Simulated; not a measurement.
# CH6LiNSi: results and run times by method

CH6LiNSi has 10 atoms, and is taken here as neutral and with spin multiplicity 1. A run at the CCSD(T)/def2-TZVPP level (207 basis functions) needed 71 s, on 2 threads of an Arm Neoverse V2. Every run below took under five minutes.

Neighbour distances include: Si–N 1.90 Å, Li–Si 2.37 Å, C–N 1.46 Å, Li–N 1.89 Å. Single points, run with an electronic-structure code. Settings: def2-TZVPP (207 functions). Hardware for each run: 2 threads of an Arm Neoverse V2.
- PBE-D4: 2.6 s; energy −393.24107 hartree
- r²SCAN-D4: 5.5 s; energy −393.44560 hartree
- B3LYP-D4: 3.0 s; energy −393.58345 hartree
- PBE0-D4: 3.3 s; energy −393.28369 hartree, HOMO–LUMO gap 4.12 eV
- ωB97M-V: 11 s; energy −393.45539 hartree
- CCSD(T) (7 frozen orbitals): 71 s; energy −392.87581 hartree, correlation energy −0.63737 hartree

With matching settings and hardware, r²SCAN-D4 took about 2.1 times as long as PBE-D4, ωB97M-V about 4.2 times and CCSD(T) about 27 times.

The CCSD(T) run was launched with `dft run in.yaml --threads 2 --pin off --events-out ev --progress --plain --max-ram 4352MiB`.

Times are wall-clock times, each measured once on a host shared with other jobs, which makes it rough. The times of the program are those of a development build of December 2026. Unless noted, its times include a search for a lower state from other starts. Results belong to these settings; their convergence is not shown here.
